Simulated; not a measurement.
# Timings for BSiHSeF: HF and r²SCAN

BSiHSeF (SMILES F[Si]B[Se]) has 5 atoms, and is taken here as neutral and with spin multiplicity 2. A run at the r²SCAN-D4/def2-SVP level (83 basis functions) needed 2.5 s, on 1 thread of an Intel Xeon 6975P-C (Granite Rapids).

Neighbour distances: B–Se 1.81 Å, Si–F 1.64 Å, B–Si 1.98 Å, B–H 1.17 Å. Single points, computed with an electronic-structure code. Settings: unrestricted. Hardware for each run: 1 thread of an Intel Xeon 6975P-C (Granite Rapids).
- r²SCAN-D4 (def2-SVP, 83 functions; no search from other starts): 2.5 s; energy −2815.76732 hartree
- HF (STO-3G, 38 functions): 0.95 s; energy −2782.12106 hartree

No cost ratio is given, since the runs differ in settings.

The r²SCAN-D4/def2-SVP run was launched with `dft run input.yaml --threads 1 --pin off --max-ram 2610MiB --events-out events.jsonl --progress --plain --runs-dir runs`.

Times are wall-clock times, each measured once on a host shared with other jobs, which makes it rough. The program was a development build of December 2026, and later builds may differ in speed. Unless noted, its times include a search for a lower state from other starts. The results hold for the settings shown, and need not be converged.
